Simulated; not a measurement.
The cost of calculations on GeSiNH6

GeSiNH6 (SMILES [SiH3][NH2+][GeH]) has 9 atoms, and is taken here with a charge of +1 and with spin multiplicity 1. A run at the r²SCAN-D4/def2-SVP level (94 basis functions) took 0.72 s, on 2 threads of an Intel Xeon 6975P-C (Granite Rapids). Every run below took under ten seconds.

Neighbour distances include: Ge–N 2.07 Å, Si–N 1.89 Å, Ge–H 1.61 Å, Si–H 1.46 Å. Single points, run with an electronic-structure code. Hardware for each run: 2 threads of an Intel Xeon 6975P-C (Granite Rapids).

Method     Basis                    Energy (hartree)  HOMO–LUMO gap (eV)  Wall time  Notes
r²SCAN-D4  def2-SVP (94 functions)  −2424.12709       2.84                0.72 s     no search from other starts
HF         STO-3G (38 functions)    −2394.44103       –                   0.12 s

No ratio is drawn from the two times, since the runs differ in settings.

The r²SCAN-D4/def2-SVP run was launched with:
    dft run input.yaml --threads 2 --pin off --max-ram 4350MiB --events-out events.jsonl --progress --plain --runs-dir runs

Each time is the wall time of a single run on a host shared with other jobs, which makes it rough. The times of the program are those of a development build of December 2026. Unless noted, its times include a search for a lower state from other starts. The results hold for the settings shown, and need not be converged.
